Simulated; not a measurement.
# Timings for In12As12H30: PBE and PBE0

In12As12H30 has 54 atoms, and is taken here with a charge of +1 and with spin multiplicity 2. A run at the PBE0-D4/def2-SVP level (846 basis functions) took 89 s, on one NVIDIA H100 GPU and 11 threads of an AMD EPYC 7R13 (Zen 3). Every run below took under five minutes.

Neighbour distances: In–As 2.62 to 2.76 Å, In–H 1.74 to 1.75 Å, As–H 1.53 Å. Single points, run with an electronic-structure code. Settings: def2-SVP (846 functions); unrestricted; no search from other starts; density fitting; core potential. Each run used one NVIDIA H100 GPU and 11 threads of an AMD EPYC 7R13 (Zen 3).
- PBE-D4 (started from an earlier run): 17 s; energy −29123.15543 hartree
- PBE0-D4: 89 s; energy −29123.97908 hartree

No ratio is drawn from the two times, since the runs differ in settings.

The PBE0-D4 run was launched with `dft run in.yaml --threads 11 --pin off --events-out ev --progress --plain --max-ram 174080MiB --backend cuda --devices 0, --max-vram 75GiB`.

Each time is the wall time of a single run on a host shared with other jobs, which makes it rough. The program was a development build of December 2026, and later builds may differ in speed. The results hold for the settings shown, and need not be converged.
